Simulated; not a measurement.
# CHBOS: results and run times by method

CHBOS has 5 atoms, and is taken here as neutral and with spin multiplicity 1. A run at the CCSD(T)/def2-TZVPP level (149 basis functions) needed 12 s, on 2 threads of an Arm Neoverse V2. Every run below took under a minute.

Neighbour distances: C–S 1.52 Å, B–O 1.28 Å, O–H 0.99 Å. No bond of normal length joins BHO and CS, which come within 1.86 Å. Single points, run with an electronic-structure code. Settings: def2-TZVPP (149 functions). Each one ran with 2 threads of an Arm Neoverse V2.
- PBE-D4: 1.4 s; energy −536.59113 hartree
- r²SCAN-D4: 2.8 s; energy −536.81787 hartree
- B3LYP-D4: 1.2 s; energy −536.95776 hartree
- PBE0-D4: 1.1 s; energy −536.61973 hartree, HOMO–LUMO gap 2.84 eV
- ωB97M-V: 3.8 s; energy −536.87382 hartree
- CCSD(T) (8 frozen orbitals): 12 s; energy −536.18702 hartree, correlation energy −0.68525 hartree

With matching settings and hardware, r²SCAN-D4 took about 1.9 times as long as PBE-D4, ωB97M-V about 2.6 times and CCSD(T) about 8.3 times.

The CCSD(T) run was launched with `dft run in.yaml --threads 2 --pin off --events-out ev --progress --plain --max-ram 4352MiB`.

Times are wall-clock times, each measured once on a host shared with other jobs, which makes it rough. The program was a development build of December 2026, and later builds may differ in speed. Unless noted, its times include a search for a lower state from other starts. The results hold for the settings shown, and need not be converged.
